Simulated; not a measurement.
# Timings for C2H5Si2: PBE, B3LYP and more

C2H5Si2 (SMILES [C+]#[Si][SiH2]C) has 9 atoms, and is taken here with a charge of +1 and with spin multiplicity 1. A run at the B3LYP-D4/def2-TZVPP level (216 basis functions) needed 18 s, on 2 threads of an Arm Neoverse V2. Every run below took under a minute.

Neighbour distances: Si–Si 2.40 Å, Si–C 1.83 to 1.85 Å, Si–H 1.48 to 1.49 Å, C–H 1.09 to 1.10 Å. Single points, computed with an electronic-structure code. Settings: def2-TZVPP (216 functions). Each run used 2 threads of an Arm Neoverse V2.

| Method | Energy (hartree) | HOMO–LUMO gap (eV) | Wall time |
| --- | --- | --- | --- |
| PBE-D4 | −657.30393 | – | 12 s |
| r²SCAN-D4 | −657.59380 | – | 22 s |
| B3LYP-D4 | −657.76029 | – | 18 s |
| PBE0-D4 | −657.35841 | 1.76 | 15 s |
| ωB97M-V | −657.61956 | – | 44 s |

With matching settings and hardware, r²SCAN-D4 took about 1.9 times as long as PBE-D4, and ωB97M-V about 3.8 times.

The B3LYP-D4 run was launched with `dft run in.yaml --threads 2 --pin off --events-out ev --progress --plain --max-ram 4352MiB`.

Each time is the wall time of a single run on a host shared with other jobs, which makes it rough. The times of the program are those of a development build of December 2026. Unless noted, its times include a search for a lower state from other starts. Results belong to these settings; their convergence is not shown here.
